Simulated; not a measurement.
# C2H2FSi: results and run times by method

C2H2FSi has 6 atoms, and is taken here with a charge of +1 and with spin multiplicity 1. A run at the CCSD(T)/def2-TZVPP level (163 basis functions) finished in 20 s, on 2 threads of an Arm Neoverse V2. Every run below took under a minute.

Neighbour distances include: Si–F 1.89 Å, Si–C 1.76 Å, C–C 1.27 Å, Si–H 1.47 Å. Single points, run with an electronic-structure code. Settings: def2-TZVPP (163 functions). Hardware for each run: 2 threads of an Arm Neoverse V2.

| Method | Energy (hartree) | Correlation energy (hartree) | HOMO–LUMO gap (eV) | Wall time | Notes |
| --- | --- | --- | --- | --- | --- |
| PBE-D4 | −466.00691 | – | – | 1.3 s |  |
| r²SCAN-D4 | −466.22989 | – | – | 2.7 s |  |
| B3LYP-D4 | −466.36904 | – | – | 1.9 s |  |
| PBE0-D4 | −466.03034 | – | 4.52 | 1.8 s |  |
| ωB97M-V | −466.28150 | – | – | 5.5 s |  |
| CCSD(T) | −465.58546 | −0.69835 | – | 20 s | 8 frozen orbitals |

On like hardware and at like settings, r²SCAN-D4 took about 2.2 times as long as PBE-D4, ωB97M-V about 4.4 times and CCSD(T) about 16 times.

The CCSD(T) run was launched with `dft run in.yaml --threads 2 --pin off --events-out ev --progress --plain --max-ram 4352MiB`.

Times are wall-clock times, each measured once on a host shared with other jobs, which makes it rough. The times of the program are those of a development build of December 2026. Unless noted, its times include a search for a lower state from other starts. The results hold for the settings shown, and need not be converged.
